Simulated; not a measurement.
# The cost of calculations on B5P6H18

B5P6H18 has 29 atoms, and is taken here with a charge of +1 and with spin multiplicity 3, which need not be its ground state. A run at the PBE0-D4/def2-SVP level (268 basis functions) needed 68 s, on 4 threads of an Arm Neoverse V1. Every run below took under five minutes.

Neighbour distances: B–P 1.94 to 1.99 Å, P–H 1.42 to 1.43 Å, B–H 1.22 to 1.23 Å. Single points, run with an electronic-structure code. Settings: def2-SVP (268 functions); unrestricted; no search from other starts. Hardware for each run: 4 threads of an Arm Neoverse V1.

| Method | Energy (hartree) | Wall time | Notes |
| --- | --- | --- | --- |
| PBE-D4 | −2181.04907 | 52 s | started from an earlier run |
| PBE0-D4 | −2181.26998 | 68 s |  |

No cost ratio is given, since the runs differ in settings.

The PBE0-D4 run was launched with `dft run in.yaml --threads 4 --pin off --events-out ev --progress --plain --max-ram 6963MiB`.

Each time is the wall time of a single run on a host shared with other jobs, which makes it rough. The times of the program are those of a development build of December 2026. The results hold for the settings shown, and need not be converged.
